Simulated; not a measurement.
# What HF and r²SCAN cost for C3H8LiSn

C3H8LiSn (SMILES [Li][SnH+][CH](C)C) has 13 atoms, and is taken here with a charge of +1 and with spin multiplicity 1. A run at the r²SCAN-D4/def2-SVP level (117 basis functions) took 4.2 s, on 2 threads of an Arm Neoverse N1.

Neighbour distances include: Sn–C 2.29 Å, Li–Sn 2.88 Å, C–C 1.52 Å, Sn–H 1.80 Å. Single points, run with an electronic-structure code. Hardware for each run: 2 threads of an Arm Neoverse N1.

| Method | Basis | Energy (hartree) | Wall time | Notes |
| --- | --- | --- | --- | --- |
| r²SCAN-D4 | def2-SVP (117 functions) | −340.61851 | 4.2 s | no search from other starts; core potential |
| HF | STO-3G (55 functions) | −6087.39014 | 0.95 s |  |

No ratio is drawn from the two times, since the runs differ in settings.

The r²SCAN-D4/def2-SVP run was launched with `dft run input.yaml --threads 2 --pin off --max-ram 4350MiB --events-out events.jsonl --progress --plain --runs-dir runs`.

Times are wall-clock times, each measured once on a shared host, where other jobs can slow it. The times of the program are those of a development build of December 2026. Unless noted, its times include a search for a lower state from other starts. The results hold for the settings shown, and need not be converged.
